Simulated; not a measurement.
The cost of calculations on SiNH2OF2

SiNH2OF2 (SMILES F[Si]1(F)[NH2+]O1) has 7 atoms, and is taken here with a charge of +1 and with spin multiplicity 3, which need not be its ground state. A run at the PBE0/def2-TZVPD level (218 basis functions) needed 66 s, on 1 thread of an Intel Xeon Platinum 8259CL (Cascade Lake). Every run below took under five minutes.

Neighbour distances include: Si–F 1.56 Å, Si–O 1.65 Å, Si–N 1.82 Å, N–O 1.52 Å. Single point, computed with an electronic-structure code. Settings: def2-TZVPD (218 functions); unrestricted. PBE0 took 66 s on 1 thread of an Intel Xeon Platinum 8259CL (Cascade Lake). Result: energy −619.65909 hartree.

Another geometry was used too. Neighbour distances include: Si–F 1.55 Å, Si–O 1.61 Å, Si–N 1.84 Å, N–O 1.47 Å. Single point, computed with an electronic-structure code. Settings: def2-SVP (84 functions); unrestricted; no search from other starts. r²SCAN-D4 took 6.9 s on 1 thread of an Intel Xeon Platinum 8259CL (Cascade Lake). Result: energy −619.38085 hartree.

The PBE0/def2-TZVPD run was launched with:
    dft run input.yaml --threads 1 --pin off --max-ram 2610MiB --events-out events.jsonl --progress --plain --runs-dir runs

Each time is the wall time of a single run on a shared host, where other jobs can slow it. The program was a development build of December 2026, and later builds may differ in speed. Unless noted, its times include a search for a lower state from other starts. Results belong to these settings; their convergence is not shown here.
